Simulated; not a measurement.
# What PBE and r²SCAN cost for MgZr2N4

The system is a crystal of composition MgZr2N4. A run at the r²SCAN level (7 atoms, 8×8×8 k mesh) needed 30 s, on 1 thread of an AMD EPYC 7R43 (Zen 3), building on an earlier run. Every run below took under a minute.

Cell: 7 atoms, space group C2/m, edges of 5.908, 5.908 and 3.899 Å, angles of 99.3°, 99.3° and 42.9°, 13.03 Å³ per atom. Single points with analysis of states, run with an electronic-structure code. Settings: an 8×8×8 k mesh; no spin polarisation; started from an earlier run. Each run used 1 thread of an AMD EPYC 7R43 (Zen 3).
- PBE (plane waves to 420 eV with PAW): 15 s; gap 0.75 eV
- r²SCAN (plane waves to 500 eV with PAW): 30 s; gap 1.08 eV

No ratio is drawn from the two times, since the runs differ in settings.

The r²SCAN run was launched with `dft run input.yaml --threads 1 --pin off --max-ram 2560MiB --backend cpu --events-out ev --progress --plain --runs-dir out`.

Times are wall-clock times, each measured once on a shared host, where other jobs can slow it. The times of the program are those of a development build of December 2026. Gaps are read on the k mesh, which can miss the band edges. Results belong to these settings; their convergence is not shown here.
